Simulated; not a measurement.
# How long does r²SCAN take for Pd7?

The system is a slab of composition Pd7. A run at the r²SCAN level (7 atoms, 16×16×1 k mesh) finished in 1.8 min, on 2 threads of an Arm Neoverse V1. Every run below took under five minutes.

Cell: 7 atoms, edges of 2.751, 2.751 and 29.475 Å, angles of 90°, 90° and 60°. Single points, computed with an electronic-structure code. Settings: a 16×16×1 k mesh; no spin polarisation. Each one ran with 2 threads of an Arm Neoverse V1.
- LDA (plane waves to 420 eV with PAW): 18 s; no gap
- PBEsol (plane waves to 420 eV with PAW): 18 s; no gap
- r²SCAN (plane waves to 500 eV with PAW; also fields on a grid): 1.8 min; no gap

No ratio to LDA is drawn for r²SCAN, since the runs differ in settings.

Another structure of this composition, at the start: 7 atoms, edges of 2.763, 2.763 and 26.722 Å, angles of 90°. Relaxation of the atoms, computed with an electronic-structure code. Further output: fields on a grid. Settings: plane waves to 500 eV with PAW; a 12×12×1 k mesh; no spin polarisation. r²SCAN took 3.6 min on 2 threads of an Arm Neoverse V1. Result: no gap.

The r²SCAN (single point) run was launched with `dft run input.yaml --threads 2 --pin off --max-ram 6144MiB --backend cpu --events-out ev --progress --plain --runs-dir out`.

Times are wall-clock times, each measured once on a host shared with other jobs, which makes it rough. The program was a development build of December 2026, and later builds may differ in speed. The results hold for the settings shown, and need not be converged.
